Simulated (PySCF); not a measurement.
# What ωB97X-D and PBE0 cost for C5H12P2Se

C5H12P2Se (SMILES CP1(=[Se])CCPCC1) has 20 atoms, and is taken here as neutral and with spin multiplicity 1. An NMR calculation at the PBE0/pcSseg-1 level (234 basis functions) needed 65 s in PySCF, on 1 thread of an Arm Neoverse V1. Every run below took under five minutes.

Neighbour distances include: P–Se 2.10 Å, C–P 1.82 to 1.87 Å, C–C 1.53 Å, P–H 1.43 Å. NMR calculations, run with PySCF 2.14.0 (with in-house routines). Settings: pcSseg-1 (234 functions); density fitting. Hardware for each run: 1 thread of an Arm Neoverse V1.

| Method | Mean C shielding (ppm) | Mean H shielding (ppm) | HOMO–LUMO gap (eV) | Wall time | Notes |
| --- | --- | --- | --- | --- | --- |
| PBE0 | 160.1 | 29.15 | 6.84 | 65 s | continuum solvent, chloroform; also field gradients |
| ωB97X-D | 160.5 | 29.47 | 9.90 | 79 s |  |

No cost ratio is given, since the runs differ in settings.

Each time is the wall time of a single run on a host shared with other jobs, which makes it rough. The results hold for the settings shown, and need not be converged.
